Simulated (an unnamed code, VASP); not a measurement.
# What HSE06 cost for CuSn16O16

The system is a supercell of composition CuSn16O16. A run at the HSE06 level (33 atoms, 1×1×1 shifted k mesh) needed 3.0 min in the unnamed code, on 8 threads of an Arm Neoverse V2.

Cell: 33 atoms, edges of 7.537, 7.537 and 9.329 Å, angles of 90°, 16.06 Å³ per atom. Single points with forces, run with the unnamed code. Settings: a 1×1×1 shifted k mesh; spin-polarised; total moment held. Each run used 8 threads of an Arm Neoverse V2.
- LDA (plane waves to 420 eV with PAW (an earlier set)): 7.6 s; gap 0.09 eV, largest force 0.614 eV/Å, net moment 1.00 μB
- PBEsol (plane waves to 420 eV with PAW (an earlier set)): 8.0 s; gap 0.14 eV, largest force 0.292 eV/Å, net moment 1.00 μB
- r²SCAN (plane waves to 500 eV with PAW (an earlier set)): 15 s; gap 0.25 eV, largest force 0.520 eV/Å, net moment 1.00 μB
- HSE06 (plane waves to 420 eV with PAW (an earlier set)): 3.0 min; gap 0.54 eV, largest force 0.706 eV/Å, net moment 1.00 μB

No ratio to LDA is drawn for r²SCAN or HSE06, because of different settings or searches for a lower state. From LDA to HSE06 the gap goes from 0.09 to 0.54 eV. At one k point in this cell, the results of HSE06 may be off.

Cell: 33 atoms, edges of 7.537, 7.537 and 9.329 Å, angles of 90°, 16.06 Å³ per atom. Its atoms' positions may differ from those above. Single points with forces, stress, populations and fields on a grid, run with VASP 6.6.1. Settings: a 1×1×1 k mesh; spin-polarised; total moment held.
- PBE (plane waves to 520 eV with PAW (Cu, O, Sn_d)): pressure 3.8 GPa, largest force 0.104 eV/Å, net moment 1.00 μB
- r²SCANh (plane waves to 580 eV with PAW (Cu, O, Sn_d); PRECFOCK = Fast): pressure −2.3 GPa, largest force 0.536 eV/Å, net moment 1.00 μB

The HSE06 run was launched with `dft run input.yaml --threads 8 --pin off --max-ram 18841MiB --backend cpu --events-out ev --progress --plain --runs-dir out`.

Each time is the wall time of a single run on a shared host, where other jobs can slow it. The unnamed code was a development build of December 2026, and later builds may differ in speed. With spin, its times can include a search for a lower state. Gaps lie between the cell's highest filled and lowest empty level on the k mesh. The 1×1×1 mesh is coarse, and a denser one would cost more. Results belong to these settings; their convergence is not shown here.
